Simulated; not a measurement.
# The cost of calculations on CH4BSi

CH4BSi (SMILES [B][C][SiH3].[H]) has 7 atoms, and is taken here as neutral and with spin multiplicity 2. A run at the r²SCAN-D4/def2-SVP level (66 basis functions) took 9.3 s, on 1 thread of an Intel Xeon at 2.5 GHz (Skylake/Cascade Lake). Every run below took under a minute.

Neighbour distances: Si–C 1.84 Å, B–C 1.30 Å, Si–H 1.47 Å. No bond of normal length joins CH3BSi and H, which come within 2.21 Å. Single points, run with an electronic-structure code. Settings: unrestricted. Each run used 1 thread of an Intel Xeon at 2.5 GHz (Skylake/Cascade Lake).
- r²SCAN-D4 (def2-SVP, 66 functions; no search from other starts): 9.3 s; energy −354.33104 hartree
- HF (STO-3G, 23 functions): 9.9 s; energy −349.38086 hartree

No cost ratio is given, since the runs differ in settings. ⟨S²⟩ of the unrestricted determinant reaches 1.83, against 0.75 for a pure spin state. A busy host probably lengthened the run of HF/STO-3G.

The r²SCAN-D4/def2-SVP run was launched with `dft run input.yaml --threads 1 --pin off --max-ram 2610MiB --events-out events.jsonl --progress --plain --runs-dir runs`.

Times are wall-clock times, each measured once on a shared host, where other jobs can slow it. The times of the program are those of a development build of December 2026. Unless noted, its times include a search for a lower state from other starts. The results hold for the settings shown, and need not be converged.
